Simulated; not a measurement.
# C7H7FO: results and run times by method

C7H7FO (SMILES C=C1C(F)=CC=C1OC) has 16 atoms, and is taken here as neutral and with spin multiplicity 1. A run at the CCSD(T)/def2-SVP level (161 basis functions) took 58 s, on 4 threads of an Arm Neoverse V2. Every run below took under a minute.

Neighbour distances: C–F 1.34 Å, C–O 1.34 to 1.41 Å, C–C 1.34 to 1.48 Å, C–H 1.09 to 1.11 Å. Single points, run with an electronic-structure code. Each one ran with 4 threads of an Arm Neoverse V2.

| Method | Basis | Energy (hartree) | Correlation energy (hartree) | Wall time | Notes |
| --- | --- | --- | --- | --- | --- |
| MP2 | def2-TZVPP (377 functions) | −445.13511 | −1.58862 | 13 s | 9 frozen orbitals |
| CCSD(T) | def2-SVP (161 functions) | −444.42085 | −1.38494 | 58 s | 9 frozen orbitals |

No cost ratio is given, since the runs differ in settings.

Another geometry was used too. Neighbour distances: C–F 1.34 Å, C–O 1.35 to 1.41 Å, C–C 1.33 to 1.48 Å, C–H 1.07 to 1.09 Å. Single point, run with an electronic-structure code. Settings: def2-SVP (161 functions); no search from other starts. r²SCAN-D4 took 1.9 s on 4 threads of an Arm Neoverse V2. Result: energy −445.37724 hartree.

The CCSD(T)/def2-SVP run was launched with `dft run input.yaml --threads 4 --pin off --max-ram 7830MiB --events-out events.jsonl --progress --plain --runs-dir runs`.

Times are wall-clock times, each measured once on a shared host, where other jobs can slow it. The times of the program are those of a development build of December 2026. Unless noted, its times include a search for a lower state from other starts. The results hold for the settings shown, and need not be converged.
